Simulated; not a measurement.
What PBE and CCSD(T) cost for BPNH7

BPNH7 has 10 atoms, and is taken here as neutral and with spin multiplicity 1. A run at the CCSD(T)/def2-TZVPP level (202 basis functions) needed 55 s, on 2 threads of an Arm Neoverse V1. Every run below took under a minute.

Neighbour distances include: B–P 1.97 Å, B–N 1.64 Å, P–H 1.41 to 1.42 Å, N–H 1.02 Å. Single points, run with an electronic-structure code. Each one ran with 2 threads of an Arm Neoverse V1.

Method     Basis                       Energy (hartree)  Correlation energy (hartree)  HOMO–LUMO gap (eV)  Wall time  Notes
BLYP-D4    def2-TZVPP (202 functions)  −425.17758        –                             –                   2.4 s
PBE-D4     def2-TZVPP (202 functions)  −424.94111        –                             –                   2.1 s
B97M-V     def2-TZVPP (202 functions)  −425.13072        –                             –                   11 s
r²SCAN-D4  def2-TZVPP (202 functions)  −425.13896        –                             –                   4.2 s
HF         STO-3G (26 functions)       −419.09667        –                             –                   0.10 s
B3LYP-D4   def2-TZVPP (202 functions)  −425.25930        –                             –                   3.0 s
PBE0-D4    def2-TZVPP (202 functions)  −424.98793        –                             5.88                2.8 s
ωB97M-V    def2-TZVPP (202 functions)  −425.13776        –                             –                   9.5 s
PBE-QIDH   def2-TZVPP (202 functions)  −424.88696        –                             –                   5.5 s      7 frozen orbitals
MP2        def2-QZVPP (394 functions)  −424.55938        −0.55232                      –                   21 s       7 frozen orbitals
RPA@PBE    def2-TZVPP (202 functions)  −424.87108        −0.91269                      –                   4.9 s      7 frozen orbitals
CCSD(T)    def2-TZVPP (202 functions)  −424.57806        −0.58523                      –                   55 s       7 frozen orbitals

With matching settings and hardware, PBE-QIDH/def2-TZVPP took about 2.6 times as long as PBE-D4/def2-TZVPP, RPA@PBE/def2-TZVPP about 2.3 times and CCSD(T)/def2-TZVPP about 26 times. No ratio to PBE-D4/def2-TZVPP is drawn for MP2/def2-QZVPP, since the runs differ in settings.

The CCSD(T)/def2-TZVPP run was launched with:
    dft run in.yaml --threads 2 --pin off --events-out ev --progress --plain --max-ram 4352MiB

Each time is the wall time of a single run on a host shared with other jobs, which makes it rough. The program was a development build of December 2026, and later builds may differ in speed. Unless noted, its times include a search for a lower state from other starts. Results belong to these settings; their convergence is not shown here.
